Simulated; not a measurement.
# How long does r²SCAN take for SnSiPH3?

SnSiPH3 (SMILES P=[SiH][SnH]) has 6 atoms, and is taken here as neutral and with spin multiplicity 1. A run at the r²SCAN-D4/def2-SVP level (77 basis functions) finished in 2.0 s, on 1 thread of an Intel Xeon Platinum 8259CL (Cascade Lake).

Neighbour distances include: Sn–Si 2.57 Å, Si–P 2.13 Å, Sn–H 1.81 Å, P–H 1.39 Å. Single points, run with an electronic-structure code. Each run used 1 thread of an Intel Xeon Platinum 8259CL (Cascade Lake).

| Method | Basis | Energy (hartree) | HOMO–LUMO gap (eV) | Wall time | Notes |
| --- | --- | --- | --- | --- | --- |
| r²SCAN-D4 | def2-SVP (77 functions) | −846.72257 | 1.59 | 2.0 s | no search from other starts; core potential |
| HF | STO-3G (48 functions) | −6587.43495 | – | 1.0 s |  |

No ratio is drawn from the two times, since the runs differ in settings.

The r²SCAN-D4/def2-SVP run was launched with `dft run input.yaml --threads 1 --pin off --max-ram 2610MiB --events-out events.jsonl --progress --plain --runs-dir runs`.

Times are wall-clock times, each measured once on a host shared with other jobs, which makes it rough. The times of the program are those of a development build of December 2026. Unless noted, its times include a search for a lower state from other starts. Results belong to these settings; their convergence is not shown here.
